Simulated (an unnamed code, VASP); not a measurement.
# How long does r²SCAN take for InGaAs2?

The system is a crystal of composition InGaAs2. A relaxation of cell and atoms at the r²SCAN+rVV10 level (4 atoms, 6×6×4 k mesh) needed 12 min in VASP, with 1 MPI rank on an AMD EPYC (Zen 5).

Starting cell: 4 atoms, space group P4/mmm, edges of 3.883, 3.883 and 5.521 Å, angles of 90°, 20.81 Å³ per atom. Relaxation of cell and atoms, run with VASP 6.6.1. Settings: plane waves to 550 eV with PAW (As, Ga_d, In_d); a 6×6×4 k mesh; no spin polarisation. r²SCAN+rVV10 took 12 min with 1 MPI rank on an AMD EPYC (Zen 5). Result: relaxed volume 20.90 Å³/atom, no gap.

The time of r²SCAN+rVV10 includes a first relaxation with PBE, which took 2.2 min.

Starting cell: 4 atoms, space group P4/mmm, edges of 4.305, 4.305 and 5.742 Å, angles of 90°, 26.61 Å³ per atom. Relaxation of cell and atoms, computed with the unnamed code. Settings: plane waves to 420 eV with PAW; a 6×6×4 k mesh; no spin polarisation. PBEsol result: relaxed volume 20.81 Å³/atom, no gap.

Each step of the r²SCAN+rVV10 run was launched with `mpirun -np 1 vasp_std > vasp.out`.

Times are wall-clock times, each measured once on a host shared with other jobs, which makes it rough. The unnamed code was a development build of December 2026. The results hold for the settings shown, and need not be converged.
